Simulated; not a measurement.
# The cost of calculations on LiYSe2

The system is a crystal of composition LiYSe2. A run at the r²SCAN level (8 atoms, 6×6×2 k mesh) needed 14 s, on 2 threads of an Arm Neoverse V1. Every run below took under a minute.

Cell: 8 atoms, space group P4/nmm, edges of 4.028, 4.028 and 11.799 Å, angles of 90°, 23.93 Å³ per atom. Single points with forces and stress, computed with an electronic-structure code. Settings: a 6×6×2 k mesh; no spin polarisation. Each one ran with 2 threads of an Arm Neoverse V1.
- PBE (plane waves to 420 eV with PAW; also bands on a path): 8.9 s; no gap, pressure 0.3 GPa, largest force 0.119 eV/Å
- r²SCAN (plane waves to 500 eV with PAW): 14 s; no gap, pressure 0.0 GPa, largest force 0.005 eV/Å

No ratio is drawn from the two times, since the runs differ in settings.

The r²SCAN run was launched with `dft run input.yaml --threads 2 --pin off --max-ram 3686MiB --backend cpu --events-out ev --progress --plain --runs-dir out`.

Times are wall-clock times, each measured once on a shared host, where other jobs can slow it. The times of the program are those of a development build of December 2026. The results hold for the settings shown, and need not be converged.
